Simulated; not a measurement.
# How long does r²SCAN take for CH3BFS?

CH3BFS (SMILES FB[CH]S) has 7 atoms, and is taken here as neutral and with spin multiplicity 2. A run at the r²SCAN-D4/def2-SVP level (75 basis functions) finished in 5.1 s, on 1 thread of an Intel Xeon at 2.5 GHz (Skylake/Cascade Lake). Every run below took under ten seconds.

Neighbour distances include: C–S 1.72 Å, B–F 1.34 Å, B–C 1.50 Å, S–H 1.34 Å. Single points, computed with an electronic-structure code. Settings: unrestricted. Hardware for each run: 1 thread of an Intel Xeon at 2.5 GHz (Skylake/Cascade Lake).
- r²SCAN-D4 (def2-SVP, 75 functions; no search from other starts): 5.1 s; energy −562.45097 hartree
- HF (STO-3G, 27 functions): 0.54 s; energy −554.75008 hartree

No cost ratio is given, since the runs differ in settings.

The r²SCAN-D4/def2-SVP run was launched with `dft run input.yaml --threads 1 --pin off --max-ram 2610MiB --events-out events.jsonl --progress --plain --runs-dir runs`.

Times are wall-clock times, each measured once on a shared host, where other jobs can slow it. The times of the program are those of a development build of December 2026. Unless noted, its times include a search for a lower state from other starts. Results belong to these settings; their convergence is not shown here.
